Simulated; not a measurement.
# How long does revPBE0 take for GeH2O4?

GeH2O4 (SMILES OOO.[O]=[Ge]) has 7 atoms, and is taken here as neutral and with spin multiplicity 1. A run at the revPBE0-D3(BJ)/cc-pVTZ level (191 basis functions) took 13 s, on 1 thread of an Intel Xeon at 2.5 GHz (Skylake/Cascade Lake). Every run below took under a minute.

Neighbour distances: Ge–O 1.58 Å, O–O 1.39 Å, O–H 0.97 Å. No bond of normal length joins H2O3 and GeO, which come within 2.42 Å. Single points, computed with an electronic-structure code. Settings: cc-pVTZ (191 functions). Hardware for each run: 1 thread of an Intel Xeon at 2.5 GHz (Skylake/Cascade Lake).

| Method | Energy (hartree) | Wall time |
| --- | --- | --- |
| PBE-D3(BJ)-ATM | −2378.46394 | 8.7 s |
| PBEsol | −2375.98150 | 8.7 s |
| B97M-V | −2378.57532 | 33 s |
| HF | −2375.90278 | 9.9 s |
| revPBE0-D3(BJ) | −2378.76045 | 13 s |

At the same numerical settings on the same kind of machine, B97M-V took about 3.8 times as long as PBE-D3(BJ)-ATM, and revPBE0-D3(BJ) about 1.5 times.

The revPBE0-D3(BJ) run was launched with `dft run input.yaml --threads 1 --pin off --max-ram 2610MiB --events-out events.jsonl --progress --plain --runs-dir runs`.

Each time is the wall time of a single run on a shared host, where other jobs can slow it. The times of the program are those of a development build of December 2026. Unless noted, its times include a search for a lower state from other starts. Results belong to these settings; their convergence is not shown here.
